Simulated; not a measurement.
# Timings for CH3BBrClSi: HF and r²SCAN

CH3BBrClSi (SMILES Cl[SiH]=CBBr) has 8 atoms, and is taken here as neutral and with spin multiplicity 1. A run at the r²SCAN-D4/def2-SVP level (111 basis functions) took 1.9 s, on 2 threads of an Arm Neoverse V2.

Neighbour distances include: B–Br 1.89 Å, Si–Cl 2.00 Å, Si–C 1.78 Å, B–C 1.50 Å. Single points, computed with an electronic-structure code. Each run used 2 threads of an Arm Neoverse V2.

| Method | Basis | Energy (hartree) | Wall time | Notes |
| --- | --- | --- | --- | --- |
| r²SCAN-D4 | def2-SVP (111 functions) | −3387.95289 | 1.9 s | no search from other starts |
| HF | STO-3G (49 functions) | −3348.39289 | 0.22 s |  |

No ratio is drawn from the two times, since the runs differ in settings.

The r²SCAN-D4/def2-SVP run was launched with `dft run input.yaml --threads 2 --pin off --max-ram 4350MiB --events-out events.jsonl --progress --plain --runs-dir runs`.

Times are wall-clock times, each measured once on a host shared with other jobs, which makes it rough. The times of the program are those of a development build of December 2026. Unless noted, its times include a search for a lower state from other starts. The results hold for the settings shown, and need not be converged.
